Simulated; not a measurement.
# Mg5SnN2: results and run times by method

The system is a crystal of composition Mg5SnN2. A run at the r²SCAN level (16 atoms, 10×10×2 k mesh) finished in 4.2 min, on 1 thread of an Arm Neoverse V2. Every run below took under five minutes.

Cell: 16 atoms, space group Cmcm, edges of 5.957, 5.957 and 15.369 Å, angles of 90°, 90° and 145.1°, 19.48 Å³ per atom. Single points with forces and stress, run with an electronic-structure code. Settings: no spin polarisation.
- PBE (plane waves to 420 eV with PAW; 6×6×1 mesh): 6.2 s on 4 threads of an Arm Neoverse V2; no gap, pressure −0.1 GPa, largest force 0.014 eV/Å
- r²SCAN (plane waves to 500 eV with PAW; 10×10×2 mesh): 4.2 min on 1 thread of an Arm Neoverse V2; no gap, pressure −1.6 GPa, largest force 0.160 eV/Å

No ratio is drawn from the two times, since the runs differ in hardware and settings.

The r²SCAN run was launched with `dft run input.yaml --threads 1 --pin off --max-ram 2560MiB --backend cpu --events-out ev --progress --plain --runs-dir out`.

Times are wall-clock times, each measured once on a shared host, where other jobs can slow it. The program was a development build of December 2026, and later builds may differ in speed. Results belong to these settings; their convergence is not shown here.
